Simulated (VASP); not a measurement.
# How long does r²SCAN take for Ca7MnS8?

The system is a supercell of composition Ca7MnS8. A run at the r²SCAN level (16 atoms, 4×4×4 k mesh) took 29 min in VASP, with 1 MPI rank on an AMD EPYC (Zen 5).

Cell: 16 atoms, edges of 8.074 Å, angles of 60°, 23.26 Å³ per atom. Single point with forces, stress, populations and fields on a grid, computed with VASP 6.6.1. Settings: plane waves to 400 eV with PAW (Ca_sv, Mn_pv, S); a 4×4×4 k mesh; spin-polarised. PBE+U (U = 2.75 eV on Mn) took 10 min with 1 MPI rank on an Intel Xeon Platinum 8259CL (Cascade Lake). Result: gap 2.25 eV, pressure −1.0 GPa, largest force 0.962 eV/Å, net moment 5.00 μB.

The forces show that the atoms are well away from equilibrium.

Another structure of this composition: 16 atoms, edges of 8.146 Å, angles of 60°, 23.89 Å³ per atom. Single point with forces, stress and populations, run with VASP 6.6.1. Settings: plane waves to 440 eV with PAW (Ca_sv, Mn_pv, S); a 4×4×4 k mesh; spin-polarised. r²SCAN took 29 min with 1 MPI rank on an AMD EPYC (Zen 5). Result: gap 2.65 eV, pressure −3.3 GPa, largest force 0.482 eV/Å, net moment 5.00 μB.

The time of r²SCAN includes a first step with PBE, which took 8.9 min.

Each step of the r²SCAN run was launched with `mpirun -np 1 vasp_std > vasp.out`.

Each time is the wall time of a single run on a shared host, where other jobs can slow it. Gaps lie between the cell's highest filled and lowest empty level on the k mesh. The results hold for the settings shown, and need not be converged.
